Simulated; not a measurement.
# What MP2 and CCSD(T) cost for C4H7BO3S

C4H7BO3S (SMILES C=CC(=S)COB(O)O) has 16 atoms, and is taken here as neutral and with spin multiplicity 3, which need not be its ground state. A run at the CCSD(T)/def2-SVP level (165 basis functions) needed 7.5 min, on 4 threads of an Arm Neoverse V1.

Neighbour distances include: C–S 1.73 Å, C–O 1.42 Å, B–O 1.37 Å, C–C 1.37 to 1.51 Å. Single points, computed with an electronic-structure code. Settings: unrestricted. Each run used 4 threads of an Arm Neoverse V1.

| Method | Basis | Energy (hartree) | Correlation energy (hartree) | Wall time | Notes |
| --- | --- | --- | --- | --- | --- |
| MP2 | def2-TZVPP (388 functions) | −804.18946 | −1.55670 | 77 s | 13 frozen orbitals |
| CCSD(T) | def2-SVP (165 functions) | −803.37553 | −1.35341 | 7.5 min | 13 frozen orbitals |

No cost ratio is given, since the runs differ in settings. ⟨S²⟩ of the unrestricted determinant reaches 2.23, against 2.00 for a pure spin state.

The CCSD(T)/def2-SVP run was launched with `dft run input.yaml --threads 4 --pin off --max-ram 7830MiB --events-out events.jsonl --progress --plain --runs-dir runs`.

Each time is the wall time of a single run on a host shared with other jobs, which makes it rough. The program was a development build of December 2026, and later builds may differ in speed. Unless noted, its times include a search for a lower state from other starts. The results hold for the settings shown, and need not be converged.
